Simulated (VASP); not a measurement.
How long does r²SCAN take for DyBi?

The system is a crystal of composition DyBi. A run at the r²SCAN level (2 atoms, 7×7×7 k mesh) finished in 13 min in VASP, with 1 MPI rank on an Intel Xeon.

Cell: 2 atoms, space group Fm-3m, edges of 4.461 Å, angles of 60°, 31.40 Å³ per atom. Single points with populations, computed with VASP 6.6.1. Settings: a 7×7×7 k mesh; spin-polarised.

Method  Basis                   Gap (eV)  Pressure (GPa)  Net moment (μB)  Wall time  Hardware                      Notes
LDA     PAW (Bi_d, Dy), 600 eV  none      −2.3            4.78             3.0 min    1 MPI rank, AMD EPYC (Zen 5)
PBEsol  PAW (Bi_d, Dy), 600 eV  none      −0.8            4.80             3.1 min    1 MPI rank, AMD EPYC (Zen 5)
r²SCAN  PAW (Bi_d, Dy), 800 eV  none      2.0             4.77             13 min     1 MPI rank, Intel Xeon        also fields on a grid

No ratio to LDA is drawn for r²SCAN, since the runs differ in hardware and settings. The time of r²SCAN includes a first step with PBE, which took 6.5 min.

Each step of the r²SCAN run was launched with:
    mpirun -np 1 vasp_std > vasp.out

Each time is the wall time of a single run on a shared host, where other jobs can slow it. Some runs may not have reached the lowest state. Results belong to these settings; their convergence is not shown here.
